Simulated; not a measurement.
# KHO: results and run times by method

The system is a periodic cell of composition KHO. A run at the HSE06 level (6 atoms, 4×4×4 k mesh) needed 90 s, on 4 threads of an Arm Neoverse N1. Every run below took under five minutes.

Cell: 6 atoms, edges of 3.922, 3.964 and 5.589 Å, angles of 90°, 110.4° and 90°, 13.57 Å³ per atom. Single points with forces, stress and bands on a path, run with an electronic-structure code. Settings: no spin polarisation. Each one ran with 4 threads of an Arm Neoverse N1.
- PBE (plane waves to 420 eV with PAW; 8×6×6 mesh; also fields on a grid): 14 s; gap 3.96 eV, pressure 2.3 GPa, largest force 0.451 eV/Å
- r²SCAN (plane waves to 500 eV with PAW; 8×6×6 mesh): 23 s; gap 4.57 eV, pressure 0.0 GPa, largest force 0.005 eV/Å
- HSE06 (plane waves to 420 eV with PAW; 4×4×4 mesh; also fields on a grid): 90 s; gap 5.61 eV, pressure 0.6 GPa, largest force 0.177 eV/Å
- PBE0 (plane waves to 420 eV with PAW; 4×4×4 mesh): 90 s; gap 6.36 eV, pressure 0.5 GPa, largest force 0.176 eV/Å

No ratio to PBE is drawn for r²SCAN, HSE06 or PBE0, since the runs differ in settings.

Starting cell: 6 atoms, space group P2_1, edges of 4.031, 4.001 and 5.661 Å, angles of 90°, 107.7° and 90°, 14.50 Å³ per atom. Relaxations of cell and atoms, computed with an electronic-structure code. Settings: a 6×6×4 k mesh; no spin polarisation. Each run used 4 threads of an Arm Neoverse N1.
- PBEsol (plane waves to 420 eV with PAW): 63 s; relaxed volume 13.19 Å³/atom, gap 3.89 eV
- r²SCAN (plane waves to 500 eV with PAW): 2.0 min; relaxed volume 13.57 Å³/atom, gap 4.57 eV

No cost ratio is given, since the runs differ in settings.

The HSE06 run was launched with `dft run input.yaml --threads 4 --pin off --max-ram 5529MiB --backend cpu --events-out ev --progress --plain --runs-dir out`.

Times are wall-clock times, each measured once on a host shared with other jobs, which makes it rough. The program was a development build of December 2026, and later builds may differ in speed. Gaps are read on the k mesh, which can miss the band edges. The results hold for the settings shown, and need not be converged.
